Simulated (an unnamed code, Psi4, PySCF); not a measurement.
# C4F8 at 20 levels of theory: results, times and hardware

C4F8 (SMILES FC1(F)C(F)(F)C(F)(F)C1(F)F) has 12 atoms, and is taken here as neutral and with spin multiplicity 1. A run at the CCSD(T)/def2-TZVPP level (372 basis functions) took 25 s in the unnamed code, on one NVIDIA H100 GPU and 4 threads of an AMD EPYC 7R13 (Zen 3).

Neighbour distances: C–F 1.33 Å, C–C 1.57 Å. Single points, computed with the unnamed code. Hardware for each run: one NVIDIA H100 GPU and 4 threads of an AMD EPYC 7R13 (Zen 3).

| Method | Basis | Energy (hartree) | Correlation energy (hartree) | HOMO–LUMO gap (eV) | Wall time | Notes |
| --- | --- | --- | --- | --- | --- | --- |
| LDA | def2-TZVPP (372 functions) | −945.16249 | – | 5.63 | 7.5 s |  |
| BLYP-D4 | def2-TZVPP (372 functions) | −951.44967 | – | 5.95 | 9.0 s |  |
| B97M-V | def2-TZVPP (372 functions) | −951.25516 | – | 6.67 | 9.0 s |  |
| r²SCAN-D4 | def2-TZVPP (372 functions) | −951.13986 | – | 6.41 | 8.5 s | also forces |
| HSE06-D4 | def2-TZVPP (372 functions) | −950.58263 | – | 7.83 | 10 s |  |
| PBE0-D4 | def2-TZVPP (372 functions) | −950.62185 | – | 8.63 | 6.5 s |  |
| r²SCANh-D4 | def2-TZVPP (372 functions) | −951.08666 | – | 7.44 | 7.0 s |  |
| B2PLYP | def2-TZVPP (372 functions) | −950.98724 | – | – | 10 s | 12 frozen orbitals |
| MP2 | def2-QZVPP (684 functions) | −950.19595 | −2.81824 | – | 9.5 s | 12 frozen orbitals |
| RPA@PBE | def2-TZVPP (372 functions) | −951.03680 | −3.85512 | – | 9.0 s | 12 frozen orbitals |
| CCSD(T) | def2-TZVPP (372 functions) | −950.02004 | −2.68192 | – | 25 s | 12 frozen orbitals |

No ratio to LDA/def2-TZVPP is drawn for the higher levels, because of different settings or a GPU on a shared host.

Neighbour distances: C–F 1.33 Å, C–C 1.57 Å. Single points, computed with Psi4 1.11. Settings: def2-SVP (168 functions).

| Method | Energy (hartree) | Correlation energy (hartree) | HOMO–LUMO gap (eV) | Hardware | Notes |
| --- | --- | --- | --- | --- | --- |
| PBE | −949.47762 | – | 5.90 | 1 thread, Intel Xeon Platinum 8488C (Sapphire Rapids) | also forces |
| r²SCAN | −949.97588 | – | 6.53 | 1 thread, Intel Xeon 6975P-C (Granite Rapids) | also forces |
| HF | −946.16013 | – | 17.70 | 1 thread, Intel Xeon Platinum 8488C (Sapphire Rapids) | also forces |
| CAM-B3LYP | −950.13969 | – | 11.53 | 1 thread, Intel Xeon 6975P-C (Granite Rapids) | also forces |
| DSD-PBEP86 | −948.78362 | – | – | 1 thread, Intel Xeon 6975P-C (Granite Rapids) | 12 frozen orbitals; density fitting for correlation |
| MP2 | −948.12494 | −1.96481 | – | 1 thread, Intel Xeon Platinum 8488C (Sapphire Rapids) | 12 frozen orbitals |
| MP3 | −948.13256 | −1.97243 | – | 1 thread, Intel Xeon 6975P-C (Granite Rapids) | 12 frozen orbitals; density fitting for correlation |

On like hardware and at like settings, CAM-B3LYP took about as long as r²SCAN. No ratio to r²SCAN is drawn for DSD-PBEP86, MP2 or MP3, since the runs differ in hardware or settings.

Another geometry was used too. Neighbour distances: C–F 1.32 to 1.33 Å, C–C 1.56 Å. Single points, run with PySCF 2.14.0. Settings: density fitting. Hardware for each run: 4 threads of an AMD EPYC 9R45 (Zen 5).

| Method | Basis | Energy (hartree) | Correlation energy (hartree) | HOMO–LUMO gap (eV) | Notes |
| --- | --- | --- | --- | --- | --- |
| PBE-D4 | def2-TZVPP (372 functions) | −950.62638 | – | 5.86 |  |
| r²SCAN-D4 | def2-TZVPP (372 functions) | −951.13939 | – | 6.47 |  |
| ωB97M-V | def2-TZVPP (372 functions) | −951.32369 | – | 13.31 |  |
| PBE-QIDH | def2-TZVPP (372 functions) | −950.48757 | – | – | 12 frozen orbitals |
| MP2 | def2-TZVPP (372 functions) | −949.92095 | −2.58262 | – | 12 frozen orbitals |
| CCSD(T) | def2-SVP (168 functions) | −948.20184 | −2.04154 | – | 12 frozen orbitals |

The CCSD(T)/def2-TZVPP run was launched with `dft run in.yaml --threads 4 --pin off --events-out ev --progress --plain --max-ram 66560MiB --backend cuda --devices 0, --max-vram 37GiB`.

Each time is the wall time of a single run on a shared host, where other jobs can slow it. Other jobs may have used the GPU too. The times of the unnamed code are those of a development build of December 2026. Unless noted, its times include a search for a lower state from other starts. The results hold for the settings shown, and need not be converged.
